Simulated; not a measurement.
# CuAlH4SO at 2 levels of theory: results, times and hardware

CuAlH4SO has 8 atoms, and is taken here as neutral and with spin multiplicity 1. A run at the r²SCAN-D4/def2-SVP level (101 basis functions) needed 1.7 s, on 2 threads of an Intel Xeon at 2.7 GHz. Every run below took under ten seconds.

Neighbour distances include: Cu–S 2.22 Å, Cu–Al 2.58 Å, Cu–O 1.97 Å, Al–S 2.40 Å. Single points, run with an electronic-structure code. Each run used 2 threads of an Intel Xeon at 2.7 GHz.
- r²SCAN-D4 (def2-SVP, 101 functions; no search from other starts): 1.7 s; energy −2358.26718 hartree
- HF (STO-3G, 45 functions): 3.3 s; energy −2328.75523 hartree

No ratio is drawn from the two times, since the runs differ in settings.

The r²SCAN-D4/def2-SVP run was launched with `dft run input.yaml --threads 2 --pin off --max-ram 4350MiB --events-out events.jsonl --progress --plain --runs-dir runs`.

Each time is the wall time of a single run on a host shared with other jobs, which makes it rough. The times of the program are those of a development build of December 2026. Unless noted, its times include a search for a lower state from other starts. The results hold for the settings shown, and need not be converged.
